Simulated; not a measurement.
# Timings for C3H6BN: PBE, PBE0 and more

C3H6BN has 11 atoms, and is taken here as neutral and with spin multiplicity 3, which need not be its ground state. A run at the PBE0-D4/def2-TZVP level (191 basis functions) finished in 8.5 s, on 4 threads of an Arm Neoverse V2. Every run below took under ten seconds.

Neighbour distances: C–N 1.18 Å, B–C 1.56 to 1.57 Å, C–H 1.11 to 1.12 Å. Single points, computed with an electronic-structure code. Settings: def2-TZVP (191 functions); unrestricted; no search from other starts. Each one ran with 4 threads of an Arm Neoverse V2.

| Method | Energy (hartree) | Wall time | Notes |
| --- | --- | --- | --- |
| PBE-D4 | −197.18165 | 2.9 s | started from an earlier run |
| r²SCAN-D4 | −197.32204 | 6.5 s | started from an earlier run |
| PBE0-D4 | −197.18914 | 8.5 s |  |

No ratio to PBE-D4 is drawn for r²SCAN-D4 or PBE0-D4, because of different settings or a start from an earlier run.

The PBE0-D4 run was launched with `dft run in.yaml --threads 4 --pin off --events-out ev --progress --plain --max-ram 3916MiB`.

Each time is the wall time of a single run on a shared host, where other jobs can slow it. The times of the program are those of a development build of December 2026. Results belong to these settings; their convergence is not shown here.
